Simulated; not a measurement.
# How long does PBE0 take for C3H6Cl6Sn3?

C3H6Cl6Sn3 has 18 atoms, and is taken here with a charge of +1 and with spin multiplicity 2. A run at the PBE0-D4/def2-SVP level (258 basis functions) took 33 s, on 4 threads of an Arm Neoverse V2. Every run below took under a minute.

Neighbour distances: Sn–Cl 2.35 to 2.38 Å, Sn–C 2.14 to 2.16 Å, C–H 1.10 Å. Single points, computed with an electronic-structure code. Settings: def2-SVP (258 functions); unrestricted; no search from other starts; core potential. Each one ran with 4 threads of an Arm Neoverse V2.

| Method | Energy (hartree) | Wall time | Notes |
| --- | --- | --- | --- |
| PBE-D4 | −3519.75756 | 16 s | started from an earlier run |
| PBE0-D4 | −3520.00777 | 33 s |  |

No cost ratio is given, since the runs differ in settings.

The PBE0-D4 run was launched with `dft run in.yaml --threads 4 --pin off --events-out ev --progress --plain --max-ram 6963MiB`.

Times are wall-clock times, each measured once on a shared host, where other jobs can slow it. The times of the program are those of a development build of December 2026. Results belong to these settings; their convergence is not shown here.
